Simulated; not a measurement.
# What HF and r²SCAN cost for B2GeH4Cl2

B2GeH4Cl2 has 9 atoms, and is taken here as neutral and with spin multiplicity 1. A run at the r²SCAN-D4/def2-SVP level (116 basis functions) needed 2.0 s, on 2 threads of an Intel Xeon Platinum 8488C (Sapphire Rapids).

Neighbour distances include: Ge–Cl 2.37 Å, B–Cl 1.91 to 1.92 Å, B–B 1.67 Å, Ge–H 1.65 Å. Single points, run with an electronic-structure code. Each run used 2 threads of an Intel Xeon Platinum 8488C (Sapphire Rapids).

| Method | Basis | Energy (hartree) | HOMO–LUMO gap (eV) | Wall time | Notes |
| --- | --- | --- | --- | --- | --- |
| r²SCAN-D4 | def2-SVP (116 functions) | −3048.81821 | 3.63 | 2.0 s | no search from other starts |
| HF | STO-3G (50 functions) | −3012.00954 | – | 0.38 s |  |

No cost ratio is given, since the runs differ in settings.

The r²SCAN-D4/def2-SVP run was launched with `dft run input.yaml --threads 2 --pin off --max-ram 4350MiB --events-out events.jsonl --progress --plain --runs-dir runs`.

Times are wall-clock times, each measured once on a shared host, where other jobs can slow it. The program was a development build of December 2026, and later builds may differ in speed. Unless noted, its times include a search for a lower state from other starts. The results hold for the settings shown, and need not be converged.
